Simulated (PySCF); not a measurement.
# The cost of calculations on C4H12OSi2

C4H12OSi2 has 19 atoms, and is taken here as neutral and with spin multiplicity 1. An NMR calculation at the PBE0/pcSseg-1 level (193 basis functions) took 28 s in PySCF, on 1 thread of an Arm Neoverse V2.

Neighbour distances include: Si–Si 2.74 Å, Si–O 1.62 Å, Si–C 1.91 to 1.92 Å, C–O 1.40 Å. NMR calculations, computed with PySCF 2.14.0 (with in-house routines). Settings: density fitting. Each run used 1 thread of an Arm Neoverse V2.

| Method | Basis | Mean C shielding (ppm) | Mean H shielding (ppm) | HOMO–LUMO gap (eV) | Wall time | Notes |
| --- | --- | --- | --- | --- | --- | --- |
| KT2 | pcSseg-1 (193 functions) | 161.7 | 29.01 | 5.78 | 37 s |  |
| OPBE | def2-SVPD (247 functions) | 173.9 | 29.22 | 5.84 | 57 s | also fields on a grid |
| PBE0 | pcSseg-1 (193 functions) | 164.5 | 29.24 | 8.00 | 28 s | also field gradients |

No ratio to KT2/pcSseg-1 is drawn for PBE0/pcSseg-1, since the runs differ in settings.

Times are wall-clock times, each measured once on a shared host, where other jobs can slow it. The results hold for the settings shown, and need not be converged.
